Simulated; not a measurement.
# Timings for NaMg31Se32: PBEsol and HSE06

The system is a supercell of composition NaMg31Se32 with a charge of +1 per cell. A run at the HSE06 level (64 atoms, 1×1×1 shifted k mesh) took 90 s, on one NVIDIA GB300 GPU and 8 threads of an Arm Neoverse V2. Every run below took under five minutes.

Cell: 64 atoms, edges of 10.899 Å, angles of 90°, 20.23 Å³ per atom. Single point with forces, populations and analysis of states, run with an electronic-structure code. Settings: plane waves to 420 eV with PAW; a 1×1×1 shifted k mesh; spin-polarised; symmetry off. HSE06 took 90 s on one NVIDIA GB300 GPU and 8 threads of an Arm Neoverse V2. Result: largest force 0.046 eV/Å.

At one k point in this cell, the results of HSE06 may be off.

Starting cell: 64 atoms, edges of 10.899 Å, angles of 90°, 20.23 Å³ per atom. Its atoms' positions may differ from those above. Relaxation of the atoms, computed with an electronic-structure code. Further output: populations. Settings: plane waves to 420 eV with PAW; a 1×1×1 shifted k mesh; spin-polarised; symmetry off. PBEsol took 9.1 s on one NVIDIA GB300 GPU and 8 threads of an Arm Neoverse V2. Result: gap 0.05 eV, net moment 1.72 μB.

The HSE06 run was launched with `dft run in.yaml --threads 8 --pin off --max-ram 118750MiB --runs-dir r --events-out ev --progress --plain --backend cuda --devices 0,`.

Times are wall-clock times, each measured once on a shared host, where other jobs can slow it. Other jobs may have used the GPU too. The program was a development build of December 2026, and later builds may differ in speed. With spin, its times can include a search for a lower state. Gaps lie between the cell's highest filled and lowest empty level on the k mesh. The results hold for the settings shown, and need not be converged.
